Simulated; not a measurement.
# How long does CCSDT(Q) take for GaAlNH?

GaAlNH has 4 atoms, and is taken here as neutral and with spin multiplicity 3, which need not be its ground state. A run at the CCSDT(Q)/cc-pVDZ level (64 basis functions) needed 5.2 min, on 1 thread of an Arm Neoverse V1.

Neighbour distances: Ga–Al 2.59 Å, Al–N 1.72 Å, N–H 1.02 Å. Single points, computed with an electronic-structure code. Each one ran with 1 thread of an Arm Neoverse V1.

| Method | Basis | Energy (hartree) | Correlation energy (hartree) | Dipole (D) | Wall time | Notes |
| --- | --- | --- | --- | --- | --- | --- |
| PBE | cc-pVDZ (64 functions) | −2222.02934 | – | – | 13 s | unrestricted |
| r²SCAN | cc-pVDZ (64 functions) | −2222.44390 | – | 2.00 | 33 s | unrestricted; also forces |
| HF | cc-pVDZ (64 functions) | −2220.09420 | – | – | 22 s | unrestricted |
| B3LYP | cc-pVDZ (64 functions) | −2222.58467 | – | – | 11 s | unrestricted |
| BHLYP | cc-pVDZ (64 functions) | −2222.45134 | – | – | 9.5 s | unrestricted |
| PBE0 | cc-pVDZ (64 functions) | −2222.08041 | – | 1.83 | 12 s | unrestricted; also forces |
| B2PLYP | cc-pVDZ (64 functions) | −2221.91889 | – | – | 22 s | 20 frozen orbitals; unrestricted |
| MP2 | def2-SVP (69 functions) | −2219.96366 | −0.21382 | – | 23 s | 20 frozen orbitals; unrestricted |
| RPA@PBE | cc-pVDZ (64 functions) | −2220.49547 | −0.46611 | – | 14 s | 20 frozen orbitals; unrestricted |
| BCCD(T) | cc-pVDZ (64 functions) | −2220.37657 | −0.31399 | – | 96 s | 20 frozen orbitals; restricted open-shell |
| CCSDT(Q) | cc-pVDZ (64 functions) | −2220.38091 | −0.31833 | – | 5.2 min | 20 frozen orbitals; restricted open-shell |

No ratio to PBE/cc-pVDZ is drawn for the higher levels, because of different settings or searches for a lower state. ⟨S²⟩ of the unrestricted determinant reaches 2.21, against 2.00 for a pure spin state. The T1 diagnostic reaches 0.085, so coupled cluster is less dependable here than usual.

The CCSDT(Q)/cc-pVDZ run was launched with `dft run in.yaml --threads 1 --pin off --events-out ev --progress --plain --max-ram 2393MiB`.

Times are wall-clock times, each measured once on a shared host, where other jobs can slow it. The times of the program are those of a development build of December 2026. Unless noted, its times include a search for a lower state from other starts. Results belong to these settings; their convergence is not shown here.
